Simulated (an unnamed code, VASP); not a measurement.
# The cost of calculations on Cu24CH2O2

The system is a slab of composition Cu24CH2O2. A run at the r²SCAN level (29 atoms, 4×6×1 k mesh) needed 2.8 min in the unnamed code, on 12 threads of an Arm Neoverse N1.

Cell: 29 atoms, edges of 7.700, 5.134 and 25.287 Å, angles of 90°, 90° and 60°. Single point with forces and stress, run with VASP 6.6.1. Settings: plane waves to 520 eV with PAW (C, Cu, H, O); a 4×6×1 k mesh; no spin polarisation; PBE-D3(BJ). Result: no gap, largest force 0.449 eV/Å.

The cell is the same as above. Single point with forces, run with the unnamed code. Settings: plane waves to 500 eV with PAW; a 4×6×1 k mesh; no spin polarisation. r²SCAN took 2.8 min on 12 threads of an Arm Neoverse N1. Result: no gap, largest force 0.656 eV/Å.

The forces show that the atoms are well away from equilibrium.

The r²SCAN run was launched with `dft run input.yaml --threads 12 --pin off --max-ram 20480MiB --backend cpu --events-out ev --progress --plain --runs-dir out`.

Times are wall-clock times, each measured once on a shared host, where other jobs can slow it. The times of the unnamed code are those of a development build of December 2026. Results belong to these settings; their convergence is not shown here.
